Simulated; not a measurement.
# AlBSnH5O: results and run times by method

AlBSnH5O has 9 atoms, and is taken here as neutral and with spin multiplicity 2. A run at the r²SCAN-D4/def2-SVP level (97 basis functions) took 4.8 s, on 2 threads of an Arm Neoverse V2. Every run below took under ten seconds.

Neighbour distances include: Sn–O 2.45 Å, Al–O 1.80 Å, Al–B 2.14 Å, B–O 1.30 Å. Single points, computed with an electronic-structure code. Settings: unrestricted. Hardware for each run: 2 threads of an Arm Neoverse V2.

| Method | Basis | Energy (hartree) | Wall time | Notes |
| --- | --- | --- | --- | --- |
| r²SCAN-D4 | def2-SVP (97 functions) | −559.61065 | 4.8 s | no search from other starts; core potential |
| HF | STO-3G (51 functions) | −6303.37213 | 1.3 s |  |

No ratio is drawn from the two times, since the runs differ in settings.

The r²SCAN-D4/def2-SVP run was launched with `dft run input.yaml --threads 2 --pin off --max-ram 4350MiB --events-out events.jsonl --progress --plain --runs-dir runs`.

Times are wall-clock times, each measured once on a host shared with other jobs, which makes it rough. The times of the program are those of a development build of December 2026. Unless noted, its times include a search for a lower state from other starts. Results belong to these settings; their convergence is not shown here.
